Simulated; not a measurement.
# The cost of calculations on Mg26GdO27

The system is a supercell of composition Mg26GdO27 with a charge of +1 per cell. A run at the r²SCAN level (54 atoms, 3×3×3 k mesh) took 50 s, on 4 threads of an Intel Xeon 6975P-C (Granite Rapids). Every run below took under five minutes.

Starting cell: 54 atoms, edges of 8.946 Å, angles of 60°, 9.37 Å³ per atom. Relaxation of the atoms, computed with an electronic-structure code. Further output: populations, fields on a grid and field gradients. Settings: plane waves to 420 eV with PAW; a 3×3×3 k mesh; spin-polarised. PBE took 72 s on 4 threads of an Intel Xeon 6975P-C (Granite Rapids). Result: gap 4.00 eV, net moment 7.00 μB.

Cell: 54 atoms, edges of 8.946 Å, angles of 60°, 9.37 Å³ per atom. Its atoms' positions may differ from those above. Single point with forces, stress, populations and field gradients, run with an electronic-structure code. Settings: plane waves to 500 eV with PAW; a 3×3×3 k mesh; spin-polarised. r²SCAN took 50 s on 4 threads of an Intel Xeon 6975P-C (Granite Rapids). Result: gap 5.50 eV, largest force 0.042 eV/Å, net moment 7.00 μB.

The r²SCAN run was launched with `dft run input.yaml --threads 4 --pin off --max-ram 8192MiB --backend cpu --events-out ev --progress --plain --runs-dir out`.

Each time is the wall time of a single run on a host shared with other jobs, which makes it rough. The times of the program are those of a development build of December 2026. With spin, its times can include a search for a lower state. Gaps lie between the cell's highest filled and lowest empty level on the k mesh. Results belong to these settings; their convergence is not shown here.
